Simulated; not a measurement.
Hf5 at 8 levels of theory: results, times and hardware

Hf5 has 5 atoms, and is taken here with a charge of +1 and with spin multiplicity 2. A run at the RPA@PBE/def2-TZVP level (200 basis functions) finished in 28 s, on 4 threads of an Arm Neoverse V1, building on an earlier run.

Neighbour distances: Hf–Hf 2.71 to 2.81 Å. Single points, run with an electronic-structure code. Settings: def2-TZVP (200 functions); unrestricted; no search from other starts; core potential; started from an earlier run. Hardware for each run: 4 threads of an Arm Neoverse V1.

Method     Energy (hartree)  Correlation energy (hartree)  Wall time  Notes
PBE-D4     −239.69861        –                             30 s       also forces
r²SCAN-D4  −239.63700        –                             74 s
LC-ωPBE    −239.45602        –                             47 s
PBE0-D4    −239.46920        –                             51 s
ωB97M-V    −239.05673        –                             3.4 min
PBE-QIDH   −238.97520        –                             64 s       no frozen orbitals
MP2        −238.13324        −1.38609                      31 s       no frozen orbitals
RPA@PBE    −238.73222        −2.17548                      28 s       no frozen orbitals

No ratio to PBE-D4 is drawn for the higher levels, since the runs differ in settings. ⟨S²⟩ of the unrestricted determinant reaches 4.64, against 0.75 for a pure spin state.

The RPA@PBE run was launched with:
    dft run in.yaml --threads 4 --pin off --events-out ev --progress --plain --max-ram 4787MiB

Times are wall-clock times, each measured once on a host shared with other jobs, which makes it rough. The times of the program are those of a development build of December 2026. Results belong to these settings; their convergence is not shown here.
